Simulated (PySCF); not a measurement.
# Timings for BeH2Cl: CAM-B3LYP and PBE0

BeH2Cl has 4 atoms, and is taken here with a charge of −1 and with spin multiplicity 1. An NMR calculation at the PBE0/aug-pcSseg-2 level (135 basis functions) took 12 s in PySCF, on 1 thread of an Arm Neoverse N1.

Neighbour distances: Be–Cl 1.99 Å, Be–H 1.40 Å. NMR calculation with field gradients and a triplet excitation, computed with PySCF 2.14.0 (with in-house routines). Settings: aug-pcSseg-2 (135 functions); density fitting. PBE0 took 12 s on 1 thread of an Arm Neoverse N1. Result: mean H shielding 26.89 ppm, HOMO–LUMO gap 4.74 eV.

Neighbour distances: Be–Cl 1.99 Å, Be–H 1.40 Å. TDDFT calculation with polarisability, run with PySCF 2.14.0 (with in-house routines). Settings: def2-TZVPD (86 functions); density fitting. CAM-B3LYP (6 singlets and 2 triplets) took 3.8 s on 1 thread of an Arm Neoverse N1. Result: lowest singlet excitation 4.77 eV, HOMO–LUMO gap 7.54 eV.

Each time is the wall time of a single run on a host shared with other jobs, which makes it rough. The results hold for the settings shown, and need not be converged.
